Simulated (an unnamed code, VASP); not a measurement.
# The cost of calculations on Cs2GeSe3

The system is a crystal of composition Cs2GeSe3. A relaxation of cell and atoms at the r²SCAN+rVV10 level (6 atoms, 6×6×2 k mesh) finished in 60 min in VASP, with 1 MPI rank on an AMD EPYC (Zen 5).

Starting cell: 6 atoms, space group P-4m2, edges of 3.925, 3.925 and 12.337 Å, angles of 90°, 31.68 Å³ per atom. Relaxation of cell and atoms, run with VASP 6.6.1. Settings: plane waves to 550 eV with PAW (Cs_sv, Ge_d, Se); a 6×6×2 k mesh; no spin polarisation. r²SCAN+rVV10 took 60 min with 1 MPI rank on an AMD EPYC (Zen 5). Result: relaxed volume 32.19 Å³/atom, no gap.

The time of r²SCAN+rVV10 includes a first relaxation with PBE, which took 9.0 min.

Starting cell: 6 atoms, space group P1, edges of 3.900, 3.929 and 12.448 Å, angles of 90.5°, 89.6° and 90.4°, 31.79 Å³ per atom. Relaxation of cell and atoms, run with the unnamed code. Settings: plane waves to 420 eV with PAW; a 4×4×2 k mesh; no spin polarisation; PBEsol. Result: relaxed volume 31.06 Å³/atom, no gap.

Each step of the r²SCAN+rVV10 run was launched with `mpirun -np 1 vasp_std > vasp.out`.

Each time is the wall time of a single run on a host shared with other jobs, which makes it rough. The unnamed code was a development build of December 2026. The results hold for the settings shown, and need not be converged.
